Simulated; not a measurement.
How long does MP2 take for C10H8F2Mn?

C10H8F2Mn has 21 atoms, and is taken here as neutral and with spin multiplicity 6, which need not be its ground state. A run at the MP2/def2-TZVP level (465 basis functions) took 80 s, on 8 threads of an Arm Neoverse N1, building on an earlier run. Every run below took under five minutes.

Neighbour distances: Mn–C 2.27 to 2.51 Å, C–F 1.34 Å, C–C 1.41 to 1.43 Å, C–H 1.09 Å. Single points, computed with an electronic-structure code. Settings: unrestricted; no search from other starts; started from an earlier run. Each run used 8 threads of an Arm Neoverse N1.

Method     Basis                      Energy (hartree)  Correlation energy (hartree)  Dipole (D)  Wall time  Notes
PBE-D4     def2-TZVP (465 functions)  −1735.89725       –                             2.93        22 s       also forces
r²SCAN-D4  def2-TZVP (465 functions)  −1736.48379       –                             –           45 s
HF         6-31G (151 functions)      −1731.68051       –                             –           6.0 s
B3LYP-D4   6-31G (151 functions)      −1736.33528       –                             –           9.0 s
HSE06-D4   def2-TZVP (465 functions)  −1735.91526       –                             –           56 s
PBE0-D4    def2-TZVP (465 functions)  −1735.95283       –                             3.39        68 s       also forces
MP2        def2-TZVP (465 functions)  −1734.70492       −2.46929                      –           80 s       17 frozen orbitals

No ratio to PBE-D4/def2-TZVP is drawn for the higher levels, because of different settings or a start from an earlier run.

The MP2/def2-TZVP run was launched with:
    dft run in.yaml --threads 8 --pin off --events-out ev --progress --plain --max-ram 19148MiB

Times are wall-clock times, each measured once on a shared host, where other jobs can slow it. The times of the program are those of a development build of December 2026. Results belong to these settings; their convergence is not shown here.
